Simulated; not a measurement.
CH2BrFOSi: results and run times by method

CH2BrFOSi (SMILES FC1(Br)O[SiH2]1) has 7 atoms, and is taken here as neutral and with spin multiplicity 1. A run at the CCSD(T)/def2-TZVPP level (211 basis functions) took 35 s, on 4 threads of an Intel Xeon 6975P-C (Granite Rapids). Every run below took under a minute.

Neighbour distances include: C–Br 1.93 Å, Si–O 1.69 Å, Si–C 1.82 Å, C–F 1.34 Å. Single points, run with an electronic-structure code. Hardware for each run: 4 threads of an Intel Xeon 6975P-C (Granite Rapids).

Method      Basis                       Energy (hartree)  Correlation energy (hartree)  HOMO–LUMO gap (eV)  Dipole (D)  Wall time  Notes
LDA         def2-TZVPP (211 functions)  −3071.87713       –                             4.12                –           0.65 s
BLYP-D4     def2-TZVPP (211 functions)  −3078.10950       –                             4.12                –           0.95 s
B97M-V      def2-TZVPP (211 functions)  −3077.50514       –                             4.61                –           2.9 s
r²SCAN-D4   def2-TZVPP (211 functions)  −3077.96504       –                             4.61                3.22        2.0 s      also forces
HSE06-D4    def2-TZVPP (211 functions)  −3077.45544       –                             5.43                –           1.9 s
PBE0-D4     def2-TZVPP (211 functions)  −3077.46676       –                             6.21                –           1.5 s
r²SCAN0-D4  def2-TZVPP (211 functions)  −3077.92491       –                             6.51                –           2.3 s
PBE-QIDH    def2-TZVPP (211 functions)  −3077.03508       –                             –                   –           3.4 s      17 frozen orbitals
MP2         def2-QZVPP (390 functions)  −3076.23186       −1.41588                      –                   –           12 s       17 frozen orbitals
RPA@PBE     def2-TZVPP (211 functions)  −3076.26642       −1.59378                      –                   –           2.5 s      17 frozen orbitals
CCSD(T)     def2-TZVPP (211 functions)  −3075.84142       −1.09366                      –                   –           35 s       17 frozen orbitals

At the same numerical settings on the same kind of machine, PBE-QIDH/def2-TZVPP took about 1.2 times as long as B97M-V/def2-TZVPP, RPA@PBE/def2-TZVPP about 0.88 times and CCSD(T)/def2-TZVPP about 12 times. A ratio under one can come from fewer iterations or a quieter host. No ratio to B97M-V/def2-TZVPP is drawn for MP2/def2-QZVPP, since the runs differ in settings.

The CCSD(T)/def2-TZVPP run was launched with:
    dft run in.yaml --threads 4 --pin off --events-out ev --progress --plain --max-ram 10444MiB

Each time is the wall time of a single run on a shared host, where other jobs can slow it. The times of the program are those of a development build of December 2026. Unless noted, its times include a search for a lower state from other starts. Results belong to these settings; their convergence is not shown here.
